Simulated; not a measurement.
# What PBE and CCSDT(Q) cost for SiPNH

SiPNH has 4 atoms, and is taken here as neutral and with spin multiplicity 6, which need not be its ground state. A run at the CCSDT(Q)/cc-pVDZ level (55 basis functions) took 63 s, on 1 thread of an Arm Neoverse V2. Every run below took under five minutes.

Neighbour distances: Si–P 2.17 Å, Si–N 1.71 Å, P–H 1.43 Å. Single points, run with an electronic-structure code. Settings: cc-pVDZ (55 functions); unrestricted. Each run used 1 thread of an Arm Neoverse V2.

| Method | Energy (hartree) | Correlation energy (hartree) | Dipole (D) | Wall time | Notes |
| --- | --- | --- | --- | --- | --- |
| PBE | −685.54325 | – | – | 4.2 s |  |
| r²SCAN | −685.84211 | – | 1.37 | 7.0 s | also forces |
| HF | −684.52426 | – | – | 2.0 s |  |
| B3LYP | −685.94745 | – | – | 2.2 s |  |
| BHLYP | −685.89501 | – | – | 2.3 s |  |
| CAM-B3LYP | −685.89590 | – | – | 2.7 s |  |
| B2PLYP | −685.60384 | – | – | 2.9 s | 11 frozen orbitals |
| MP2 | −684.76558 | −0.24132 | – | 0.42 s | 11 frozen orbitals; no search from other starts |
| RPA@PBE | −684.97283 | −0.48249 | – | 6.0 s | 11 frozen orbitals |
| CCSD(T) | −684.82141 | −0.29714 | – | 20 s | 11 frozen orbitals; also forces |
| CCSDT(Q) | −684.82367 | −0.29941 | – | 63 s | 11 frozen orbitals |

No ratio to PBE is drawn for the higher levels, because of different settings or searches for a lower state. CCSDT(Q) lies 2.26 millihartree below CCSD(T).

The CCSDT(Q) run was launched with `dft run in.yaml --threads 1 --pin off --events-out ev --progress --plain --max-ram 2393MiB`.

Each time is the wall time of a single run on a shared host, where other jobs can slow it. The times of the program are those of a development build of December 2026. Unless noted, its times include a search for a lower state from other starts. Results belong to these settings; their convergence is not shown here.
